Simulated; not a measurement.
# How long does CCSD(T) take for C2H8AlBO2S?

C2H8AlBO2S (SMILES [CH3][Al]([CH3])[S]B(O)O) has 15 atoms, and is taken here as neutral and with spin multiplicity 1. A run at the CCSD(T)/def2-TZVPP level (351 basis functions) needed 14 s, on one NVIDIA H100 GPU and 2 threads of an AMD EPYC 7R13 (Zen 3).

Neighbour distances include: Al–S 2.19 Å, B–S 1.85 Å, Al–C 1.94 to 1.96 Å, B–O 1.36 Å. Single points, computed with an electronic-structure code. Each run used one NVIDIA H100 GPU and 2 threads of an AMD EPYC 7R13 (Zen 3).

| Method | Basis | Energy (hartree) | Correlation energy (hartree) | HOMO–LUMO gap (eV) | Dipole (D) | Wall time | Notes |
| --- | --- | --- | --- | --- | --- | --- | --- |
| PBE-D4 | def2-TZVPP (351 functions) | −896.66671 | – | 4.86 | 2.86 | 2.8 s | also forces |
| r²SCAN-D4 | def2-TZVPP (351 functions) | −897.09306 | – | 5.48 | 2.94 | 3.1 s | also forces |
| B3LYP-D4 | def2-TZVPP (351 functions) | −897.34932 | – | 6.38 | 3.01 | 2.8 s | also forces |
| PBE0-D4 | def2-TZVPP (351 functions) | −896.74281 | – | 6.83 | – | 3.1 s |  |
| ωB97X-V | def2-TZVPP (351 functions) | −897.09893 | – | 11.06 | – | 3.5 s |  |
| B2PLYP | def2-TZVPP (351 functions) | −896.83842 | – | – | – | 4.0 s | 15 frozen orbitals |
| MP2 | def2-QZVPP (665 functions) | −895.88918 | −1.27298 | – | – | 6.5 s | 15 frozen orbitals |
| CCSD(T) | def2-TZVPP (351 functions) | −895.87177 | −1.28567 | – | – | 14 s | 15 frozen orbitals |

No ratio to PBE-D4/def2-TZVPP is drawn for the higher levels, because of different settings or a GPU on a shared host.

The CCSD(T)/def2-TZVPP run was launched with `dft run in.yaml --threads 2 --pin off --events-out ev --progress --plain --max-ram 20480MiB --backend cuda --devices 0, --max-vram 18GiB`.

Times are wall-clock times, each measured once on a shared host, where other jobs can slow it. Other jobs may have used the GPU too. The times of the program are those of a development build of December 2026. Unless noted, its times include a search for a lower state from other starts. The results hold for the settings shown, and need not be converged.
